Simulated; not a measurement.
# How long does CCSD(T) take for C6H18S3Sn3?

C6H18S3Sn3 has 30 atoms, and is taken here as neutral and with spin multiplicity 1. A run at the CCSD(T)/def2-SVP level (306 basis functions) took 78 s, on one NVIDIA H100 GPU and 2 threads of an AMD EPYC 7R13 (Zen 3), building on an earlier run.

Neighbour distances: Sn–S 2.45 to 2.46 Å, Sn–C 2.17 Å, C–H 1.11 Å. Single points, computed with an electronic-structure code. Settings: no search from other starts; core potential; started from an earlier run. Each one ran with one NVIDIA H100 GPU and 2 threads of an AMD EPYC 7R13 (Zen 3).

| Method | Basis | Energy (hartree) | Correlation energy (hartree) | HOMO–LUMO gap (eV) | Dipole (D) | Wall time | Notes |
| --- | --- | --- | --- | --- | --- | --- | --- |
| LDA | def2-TZVP (555 functions) | −2069.89020 | – | 3.71 | – | 14 s | density fitting |
| PBE-D4 | def2-TZVP (555 functions) | −2076.46846 | – | 3.86 | – | 9.0 s | density fitting |
| r²SCAN-D4 | def2-TZVP (555 functions) | −2077.32473 | – | 4.32 | 1.58 | 11 s | density fitting; also forces |
| PBE0-D4 | def2-TZVP (555 functions) | −2076.63658 | – | 5.87 | – | 11 s | density fitting |
| PBE-QIDH | def2-TZVP (555 functions) | −2075.71232 | – | – | – | 13 s | 33 frozen orbitals; density fitting |
| MP2 | def2-TZVP (555 functions) | −2073.18044 | −2.52734 | – | – | 17 s | 33 frozen orbitals |
| RPA@PBE | def2-TZVP (555 functions) | −2074.44523 | −3.95485 | – | – | 35 s | 33 frozen orbitals |
| CCSD(T) | def2-SVP (306 functions) | −2071.75211 | −1.79752 | – | – | 78 s | 33 frozen orbitals |

No ratio to PBE-D4/def2-TZVP is drawn for the higher levels, because of different settings or a start from an earlier run.

The CCSD(T)/def2-SVP run was launched with `dft run in.yaml --threads 2 --pin off --events-out ev --progress --plain --max-ram 32768MiB --backend cuda --devices 0, --max-vram 18GiB`.

Each time is the wall time of a single run on a host shared with other jobs, which makes it rough. Other jobs may have used the GPU too. The times of the program are those of a development build of December 2026. Results belong to these settings; their convergence is not shown here.
